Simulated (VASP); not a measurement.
# Timings for TlH2O2: PBE, HSE06 and more

The system is a crystal of composition TlH2O2. A run at the HSE06 level (10 atoms, 3×3×3 k mesh) finished in 46 min in VASP, with 1 MPI rank on an AMD EPYC 7R43 (Zen 3).

Cell: 10 atoms, space group Cm, edges of 3.476, 5.784 and 6.194 Å, angles of 62.6°, 74.4° and 91.5°, 10.49 Å³ per atom. Single points with forces and stress, run with VASP 6.6.1. Settings: no spin polarisation.

| Method | Basis | k mesh | Gap (eV) | Pressure (GPa) | Largest force (eV/Å) | Wall time | Hardware | Notes |
| --- | --- | --- | --- | --- | --- | --- | --- | --- |
| PBE | PAW (H, O, Tl_d), 600 eV | 6×6×6 | none | 14.0 | 5.782 | 4.1 min | 1 MPI rank, AMD EPYC (Zen 5) |  |
| RPBE | PAW (H, O, Tl_d), 600 eV | 8×8×8 | none | 17.1 | 6.005 | 22 min | 1 MPI rank, Intel Xeon Platinum 8259CL (Cascade Lake) |  |
| HSE06 | PAW (H, O, Tl_d), 520 eV | 3×3×3 | none | 9.7 | 6.469 | 46 min | 1 MPI rank, AMD EPYC 7R43 (Zen 3) | PRECFOCK = Fast |

No ratio to PBE is drawn for HSE06, since the runs differ in hardware and settings. The forces show that the atoms are well away from equilibrium. The time of HSE06 includes a first step with PBE, which took 46 s. A busy host probably lengthened the run of HSE06.

Each step of the HSE06 run was launched with `mpirun -np 1 vasp_std > vasp.out`.

Times are wall-clock times, each measured once on a host shared with other jobs, which makes it rough. The 3×3×3 mesh is coarse, and a denser one would cost more. The results hold for the settings shown, and need not be converged.
